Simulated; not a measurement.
# BNH4OCl: results and run times by method

BNH4OCl has 8 atoms, and is taken here as neutral and with spin multiplicity 2. A geometry optimisation at the B3LYP/def2-SVP level (80 basis functions) needed 49 s, on 2 threads of an Arm Neoverse V1. Every run below took under a minute.

Neighbour distances at the start: B–Cl 1.76 Å, B–N 1.38 Å, O–H 0.97 to 0.99 Å, N–H 1.02 Å. No bond of normal length joins BNH2Cl and H2O, which come within 2.10 Å. Geometry optimisation, run with an electronic-structure code. Settings: def2-SVP (80 functions); unrestricted. B3LYP took 49 s on 2 threads of an Arm Neoverse V1. Result: energy −617.20350 hartree, dipole 1.62 D.

Neighbour distances at the start: B–Cl 1.77 Å, B–N 1.37 Å, O–H 0.95 to 0.97 Å, N–H 1.00 Å. No bond of normal length joins BNH2Cl and H2O, which come within 2.40 Å. Geometry optimisation, run with an electronic-structure code. Settings: 6-31G* (72 functions); unrestricted. HF took 41 s on 1 thread of an Arm Neoverse V2. Result: energy −615.82511 hartree, dipole 4.26 D.

The B3LYP/def2-SVP run was launched with `dft run input.yaml --threads 2 --pin off --max-ram 3072MiB --backend cpu --events-out ev --progress --plain --runs-dir out`.

Times are wall-clock times, each measured once on a shared host, where other jobs can slow it. The program was a development build of December 2026, and later builds may differ in speed. Unless noted, its times include a search for a lower state from other starts. Results belong to these settings; their convergence is not shown here.
